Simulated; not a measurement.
# What PBE and HSE06 cost for CsZnF3

The system is a crystal of composition CsZnF3. A run at the HSE06 level (5 atoms, 4×4×4 k mesh) took 22 s, on 4 threads of an Arm Neoverse V2. Every run below took under a minute.

Cell: 5 atoms, space group Pm-3m, edges of 4.216 Å, angles of 90°, 14.99 Å³ per atom. Single points with forces, stress and bands on a path, run with an electronic-structure code. Settings: no spin polarisation. Each one ran with 4 threads of an Arm Neoverse V2.

| Method | Basis | k mesh | Gap (eV) | Pressure (GPa) | Wall time | Notes |
| --- | --- | --- | --- | --- | --- | --- |
| PBE | PAW, 420 eV | 6×6×6 | 3.82 | 3.9 | 0.83 s |  |
| r²SCAN | PAW, 500 eV | 6×6×6 | 4.62 | 0.0 | 2.0 s | also fields on a grid |
| HSE06 | PAW, 420 eV | 4×4×4 | 6.25 | 1.5 | 22 s |  |

No ratio to PBE is drawn for r²SCAN or HSE06, since the runs differ in settings.

The HSE06 run was launched with `dft run input.yaml --threads 4 --pin off --max-ram 4608MiB --backend cpu --events-out ev --progress --plain --runs-dir out`.

Times are wall-clock times, each measured once on a host shared with other jobs, which makes it rough. The program was a development build of December 2026, and later builds may differ in speed. Gaps are read on the k mesh, which can miss the band edges. Results belong to these settings; their convergence is not shown here.
